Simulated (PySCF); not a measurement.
# How long does B3LYP take for C5H6ClNS?

C5H6ClNS (SMILES CSc1cc(Cl)c[nH]1) has 14 atoms, and is taken here as neutral and with spin multiplicity 1. A run at the B3LYP/def2-SVP level (150 basis functions) finished in 9.3 s in PySCF, on 1 thread of an Arm Neoverse V1. Every run below took under a minute.

Neighbour distances include: C–Cl 1.71 Å, C–S 1.75 to 1.81 Å, C–N 1.36 Å, C–C 1.37 to 1.41 Å. NMR calculation with field gradients, run with PySCF 2.14.0 (with in-house routines). Settings: pcSseg-1 (180 functions); density fitting; continuum solvent, tetrahydrofuran. B97-2 took 25 s on 1 thread of an Arm Neoverse V1. Result: mean C shielding 88.7 ppm, mean H shielding 27.06 ppm, HOMO–LUMO gap 6.00 eV.

The geometry is the same as above. Single point, run with PySCF 2.14.0 (with in-house routines). Settings: def2-SVP (150 functions); density fitting; continuum solvent, tetrahydrofuran. B3LYP took 9.3 s on 1 thread of an Arm Neoverse V1. Result: energy −1106.85311 hartree, HOMO–LUMO gap 6.03 eV, dipole 2.88 D.

Each time is the wall time of a single run on a shared host, where other jobs can slow it. Results belong to these settings; their convergence is not shown here.
